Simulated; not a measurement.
Timings for CH3AgF3OP: PBE, CCSD(T) and more

CH3AgF3OP has 10 atoms, and is taken here with a charge of +1 and with spin multiplicity 2. A run at the CCSD(T)/def2-TZVPP level (295 basis functions) took 1.9 min, on one NVIDIA H100 GPU and 2 threads of an AMD EPYC 7R13 (Zen 3).

Neighbour distances include: Ag–P 2.24 Å, Ag–O 1.96 Å, P–F 1.55 Å, C–O 1.39 Å. Single points, computed with an electronic-structure code. Settings: unrestricted; core potential. Each one ran with one NVIDIA H100 GPU and 2 threads of an AMD EPYC 7R13 (Zen 3).

Method     Basis                       Energy (hartree)  Correlation energy (hartree)  Wall time  Notes
PBE-D4     def2-TZVPP (295 functions)  −902.47163        –                             23 s
r²SCAN-D4  def2-TZVPP (295 functions)  −902.87098        –                             13 s
B3LYP-D4   def2-TZVPP (295 functions)  −903.09641        –                             12 s
PBE0-D4    def2-TZVPP (295 functions)  −902.47435        –                             12 s
ωB97M-V    def2-TZVPP (295 functions)  −902.81915        –                             18 s
B2PLYP     def2-TZVPP (295 functions)  −902.56595        –                             14 s       10 frozen orbitals
MP2        def2-QZVPP (533 functions)  −901.85819        −2.13575                      21 s       10 frozen orbitals
CCSD(T)    def2-TZVPP (295 functions)  −901.68457        −1.99538                      1.9 min    10 frozen orbitals

No ratio to PBE-D4/def2-TZVPP is drawn for the higher levels, because of different settings or searches for a lower state.

The CCSD(T)/def2-TZVPP run was launched with:
    dft run in.yaml --threads 2 --pin off --events-out ev --progress --plain --max-ram 32768MiB --backend cuda --devices 0, --max-vram 18GiB

Times are wall-clock times, each measured once on a host shared with other jobs, which makes it rough. Other jobs may have used the GPU too. The times of the program are those of a development build of December 2026. Unless noted, its times include a search for a lower state from other starts. Results belong to these settings; their convergence is not shown here.
